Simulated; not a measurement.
# What HF and r²SCAN cost for CH5BClLiSi

CH5BClLiSi has 10 atoms, and is taken here as neutral and with spin multiplicity 1. A run at the r²SCAN-D4/def2-SVP level (98 basis functions) finished in 1.8 s, on 2 threads of an Arm Neoverse V2.

Neighbour distances include: B–Cl 1.97 Å, Li–Cl 2.19 Å, B–Si 1.99 Å, Li–Si 2.54 Å. Single points, run with an electronic-structure code. Each one ran with 2 threads of an Arm Neoverse V2.

| Method | Basis | Energy (hartree) | Wall time | Notes |
| --- | --- | --- | --- | --- |
| r²SCAN-D4 | def2-SVP (98 functions) | −822.79430 | 1.8 s | no search from other starts |
| HF | STO-3G (38 functions) | −812.27052 | 0.14 s |  |

No ratio is drawn from the two times, since the runs differ in settings.

The r²SCAN-D4/def2-SVP run was launched with `dft run input.yaml --threads 2 --pin off --max-ram 4350MiB --events-out events.jsonl --progress --plain --runs-dir runs`.

Each time is the wall time of a single run on a host shared with other jobs, which makes it rough. The times of the program are those of a development build of December 2026. Unless noted, its times include a search for a lower state from other starts. The results hold for the settings shown, and need not be converged.
